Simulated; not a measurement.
The cost of calculations on CH4BBrS

CH4BBrS has 8 atoms, and is taken here as neutral and with spin multiplicity 1. A run at the CCSD(T)/def2-TZVPP level (208 basis functions) finished in 1.8 min, on 4 threads of an Intel Xeon at 2.5 GHz. Every run below took under five minutes.

Neighbour distances include: B–Br 2.52 Å, B–S 1.68 Å, B–C 1.53 Å, Br–H 1.65 Å. The geometry comes from a search for a transition state. Single points, computed with an electronic-structure code. Each run used 4 threads of an Intel Xeon at 2.5 GHz.

Method     Basis                       Energy (hartree)  Correlation energy (hartree)  HOMO–LUMO gap (eV)  Wall time  Notes
BLYP-D4    def2-TZVPP (208 functions)  −3037.76254       –                             –                   4.2 s
PBE-D4     def2-TZVPP (208 functions)  −3037.11507       –                             –                   4.0 s
B97M-V     def2-TZVPP (208 functions)  −3037.20999       –                             –                   11 s
r²SCAN-D4  def2-TZVPP (208 functions)  −3037.68108       –                             –                   6.0 s
HF         STO-3G (41 functions)       −3001.88882       –                             –                   0.40 s
B3LYP-D4   def2-TZVPP (208 functions)  −3037.82328       –                             –                   5.0 s
PBE0-D4    def2-TZVPP (208 functions)  −3037.24319       –                             6.39                5.5 s
ωB97M-V    def2-TZVPP (208 functions)  −3037.55090       –                             –                   12 s
PBE-QIDH   def2-TZVPP (208 functions)  −3036.82919       –                             –                   9.0 s      16 frozen orbitals
MP2        def2-QZVPP (393 functions)  −3036.01979       −1.10101                      –                   34 s       16 frozen orbitals
RPA@PBE    def2-TZVPP (208 functions)  −3036.01142       −1.20638                      –                   6.0 s      16 frozen orbitals
CCSD(T)    def2-TZVPP (208 functions)  −3035.67285       −0.81699                      –                   1.8 min    16 frozen orbitals

With matching settings and hardware, PBE-QIDH/def2-TZVPP took about 2.3 times as long as PBE-D4/def2-TZVPP, RPA@PBE/def2-TZVPP about 1.5 times and CCSD(T)/def2-TZVPP about 27 times. No ratio to PBE-D4/def2-TZVPP is drawn for MP2/def2-QZVPP, since the runs differ in settings.

The CCSD(T)/def2-TZVPP run was launched with:
    dft run in.yaml --threads 4 --pin off --events-out ev --progress --plain --max-ram 9574MiB

Each time is the wall time of a single run on a shared host, where other jobs can slow it. The times of the program are those of a development build of December 2026. Unless noted, its times include a search for a lower state from other starts. Results belong to these settings; their convergence is not shown here.
